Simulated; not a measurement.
# GaP2H: results and run times by method

GaP2H has 4 atoms, and is taken here as neutral and with spin multiplicity 1. A run at the CCSD(T)/cc-pVDZ level (68 basis functions) needed 28 s, on 1 thread of an Arm Neoverse V1. Every run below took under five minutes.

Neighbour distances: Ga–P 2.18 to 2.22 Å, P–H 1.43 Å. Single points, computed with an electronic-structure code. Hardware for each run: 1 thread of an Arm Neoverse V1.

| Method | Basis | Energy (hartree) | Correlation energy (hartree) | Wall time | Notes |
| --- | --- | --- | --- | --- | --- |
| PBE | cc-pVDZ (68 functions) | −2607.46510 | – | 28 s | unrestricted |
| r²SCAN | cc-pVDZ (68 functions) | −2608.00474 | – | 75 s | unrestricted |
| HF | cc-pVDZ (68 functions) | −2605.23161 | – | 21 s | unrestricted |
| B3LYP | cc-pVDZ (68 functions) | −2608.15148 | – | 27 s | unrestricted |
| CAM-B3LYP | cc-pVDZ (68 functions) | −2608.18341 | – | 34 s | unrestricted |
| PBE0 | cc-pVDZ (68 functions) | −2607.55605 | – | 30 s | unrestricted |
| B2PLYP | cc-pVDZ (68 functions) | −2607.37996 | – | 38 s | 24 frozen orbitals; unrestricted |
| MP2 | cc-pVDZ (68 functions) | −2605.49727 | −0.31421 | 8.0 s | no frozen orbitals; also forces |
| RPA@PBE | cc-pVDZ (68 functions) | −2605.65824 | −0.48618 | 47 s | 24 frozen orbitals; unrestricted |
| SC-NEVPT2(4,3) | STO-3G (37 functions) | −2575.29756 | – | 2.5 s | frozen core; also forces |
| CCSD(T) | cc-pVDZ (68 functions) | −2605.52785 | −0.34479 | 28 s | 24 frozen orbitals |

No ratio to PBE/cc-pVDZ is drawn for the higher levels, because of different settings or searches for a lower state. ⟨S²⟩ of the unrestricted determinant reaches 1.30, against 0.00 for a pure spin state. The T1 diagnostic reaches 0.087, so coupled cluster is less dependable here than usual.

The CCSD(T)/cc-pVDZ run was launched with `dft run in.yaml --threads 1 --pin off --events-out ev --progress --plain --max-ram 2393MiB`.

Times are wall-clock times, each measured once on a host shared with other jobs, which makes it rough. The times of the program are those of a development build of December 2026. Unless noted, its times include a search for a lower state from other starts. Results belong to these settings; their convergence is not shown here.
